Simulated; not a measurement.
Timings for CH4NSn: r²SCAN, CCSD(T) and more

CH4NSn (SMILES C[NH+]=[Sn]) has 7 atoms, and is taken here with a charge of +1 and with spin multiplicity 1. A run at the CCSD(T)/def2-TZVP level (136 basis functions) finished in 66 s, on 1 thread of an Intel Xeon at 2.5 GHz (Skylake/Cascade Lake). Every run below took under five minutes.

Neighbour distances: Sn–N 1.99 Å, C–N 1.46 Å, N–H 1.02 Å, C–H 1.10 Å. Single points, run with an electronic-structure code. Settings: core potential. Each one ran with 1 thread of an Intel Xeon at 2.5 GHz (Skylake/Cascade Lake).

Method   Basis                       Energy (hartree)  Correlation energy (hartree)  HOMO–LUMO gap (eV)  Wall time  Notes
PBE0     def2-TZVPD (166 functions)  −309.24139        –                             3.98                12 s       also forces
CCSD(T)  def2-TZVP (136 functions)   −308.50181        −0.70043                      –                   66 s       6 frozen orbitals

No ratio is drawn from the two times, since the runs differ in settings.

Another geometry was used too. Neighbour distances: Sn–N 2.02 Å, C–N 1.50 Å, N–H 1.03 Å, C–H 1.09 to 1.10 Å. Single point, run with an electronic-structure code. Settings: def2-SVP (74 functions); no search from other starts; core potential. r²SCAN-D4 took 2.4 s on 1 thread of an Intel Xeon at 2.5 GHz (Skylake/Cascade Lake). Result: energy −309.25258 hartree.

The CCSD(T)/def2-TZVP run was launched with:
    dft run input.yaml --threads 1 --pin off --max-ram 2610MiB --events-out events.jsonl --progress --plain --runs-dir runs

Each time is the wall time of a single run on a host shared with other jobs, which makes it rough. The program was a development build of December 2026, and later builds may differ in speed. Unless noted, its times include a search for a lower state from other starts. Results belong to these settings; their convergence is not shown here.
